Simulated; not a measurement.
# C5H8ClFO at 2 levels of theory: results, times and hardware

C5H8ClFO (SMILES CC(Cl)=CCOCF) has 16 atoms, and is taken here as neutral and with spin multiplicity 1. A run at the r²SCAN-D4/def2-SVP level (156 basis functions) needed 2.2 s, on 4 threads of an Arm Neoverse V1. Every run below took under ten seconds.

Neighbour distances include: C–Cl 1.74 Å, C–F 1.38 Å, C–O 1.36 to 1.43 Å, C–C 1.33 to 1.50 Å. Single points, computed with an electronic-structure code. Hardware for each run: 4 threads of an Arm Neoverse V1.

| Method | Basis | Energy (hartree) | Wall time | Notes |
| --- | --- | --- | --- | --- |
| r²SCAN-D4 | def2-SVP (156 functions) | −829.93434 | 2.2 s | no search from other starts |
| HF | STO-3G (52 functions) | −818.10886 | 0.22 s |  |

No ratio is drawn from the two times, since the runs differ in settings.

The r²SCAN-D4/def2-SVP run was launched with `dft run input.yaml --threads 4 --pin off --max-ram 7830MiB --events-out events.jsonl --progress --plain --runs-dir runs`.

Times are wall-clock times, each measured once on a host shared with other jobs, which makes it rough. The times of the program are those of a development build of December 2026. Unless noted, its times include a search for a lower state from other starts. Results belong to these settings; their convergence is not shown here.
